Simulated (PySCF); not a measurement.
# Timings for C4H7BrSi2: r²SCAN and PBE0

C4H7BrSi2 (SMILES [SiH3]C1=CC=C(Br)[SiH2]1) has 14 atoms, and is taken here as neutral and with spin multiplicity 1. A run at the PBE0/def2-SVP level (159 basis functions) finished in 9.6 s in PySCF, on 1 thread of an Arm Neoverse V2. Every run below took under a minute.

Neighbour distances include: C–Br 1.89 Å, Si–C 1.88 to 1.90 Å, C–C 1.34 to 1.45 Å, Si–H 1.46 to 1.47 Å. Single point, computed with PySCF 2.14.0 (with in-house routines). Settings: def2-SVP (159 functions); density fitting; continuum solvent, chloroform. PBE0 took 9.6 s on 1 thread of an Arm Neoverse V2. Result: energy −3308.39700 hartree, HOMO–LUMO gap 4.75 eV, dipole 1.21 D.

Another geometry was used too. Neighbour distances include: C–Br 1.91 Å, Si–C 1.87 to 1.90 Å, C–C 1.36 to 1.46 Å, Si–H 1.45 Å. Single point, run with PySCF 2.14.0 (with in-house routines). Settings: def2-SVP (159 functions); density fitting; continuum solvent, methanol. r²SCAN took 12 s on 1 thread of an Arm Neoverse V2. Result: energy −3308.97381 hartree, HOMO–LUMO gap 3.08 eV, dipole 1.20 D.

Each time is the wall time of a single run on a shared host, where other jobs can slow it. The results hold for the settings shown, and need not be converged.
